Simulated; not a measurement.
# Pd2O2 at 9 levels of theory: results, times and hardware

Pd2O2 has 4 atoms, and is taken here as neutral and with spin multiplicity 5, which need not be its ground state. A run at the RPA@PBE/def2-TZVP level (142 basis functions) finished in 2.9 s, on 4 threads of an Intel Xeon 6975P-C (Granite Rapids), building on an earlier run.

Neighbour distances: Pd–Pd 2.52 Å, Pd–O 1.99 Å. Single points, computed with an electronic-structure code. Settings: def2-TZVP (142 functions); unrestricted; no search from other starts; core potential; started from an earlier run. Each one ran with 4 threads of an Intel Xeon 6975P-C (Granite Rapids).

| Method | Energy (hartree) | Correlation energy (hartree) | Wall time | Notes |
| --- | --- | --- | --- | --- |
| PBE-D4 | −406.12038 | – | 1.3 s |  |
| B97M-V | −406.13288 | – | 4.5 s |  |
| r²SCAN-D4 | −406.23531 | – | 2.9 s |  |
| CAM-B3LYP-D4 | −406.05240 | – | 11 s |  |
| LC-ωPBE | −406.10322 | – | 5.5 s |  |
| PBE0-D4 | −406.00471 | – | 4.8 s |  |
| B2PLYP | −405.77810 | – | 10 s | 2 frozen orbitals |
| MP2 | −405.09008 | −1.31211 | 3.0 s | 2 frozen orbitals |
| RPA@PBE | −405.63994 | −2.10028 | 2.9 s | 2 frozen orbitals |

No ratio to PBE-D4 is drawn for the higher levels, because of a start from an earlier run.

The RPA@PBE run was launched with `dft run in.yaml --threads 4 --pin off --events-out ev --progress --plain --max-ram 3916MiB`.

Each time is the wall time of a single run on a host shared with other jobs, which makes it rough. The times of the program are those of a development build of December 2026. The results hold for the settings shown, and need not be converged.
